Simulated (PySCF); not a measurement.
# WH6O5: results and run times by method

WH6O5 has 12 atoms, and is taken here as neutral and with spin multiplicity 3, which need not be its ground state. A run at the ωB97X level (132 basis functions) needed 26 s in PySCF, on 4 threads of an Arm Neoverse V1, building on an earlier run. Every run below took under a minute.

Neighbour distances: W–O 1.82 to 2.35 Å, O–H 0.97 Å. Single points with forces, computed with PySCF 2.14.0. Settings: W def2-SVP with ECP60, O def2-SVP, H def2-SVP (132 functions); unrestricted; density fitting; started from an earlier run. Each run used 4 threads of an Arm Neoverse V1.
- BLYP: 18 s; energy −446.43379 hartree
- M06-L: 26 s; energy −446.49440 hartree
- r²SCAN: 29 s; energy −446.35135 hartree
- ωB97X: 26 s; energy −446.40842 hartree

No ratio to BLYP is drawn for M06-L, r²SCAN or ωB97X, because of a start from an earlier run.

The ωB97X run was launched with `OMP_NUM_THREADS=4 python run.py`.

Times are wall-clock times, each measured once on a shared host, where other jobs can slow it. Results belong to these settings; their convergence is not shown here.
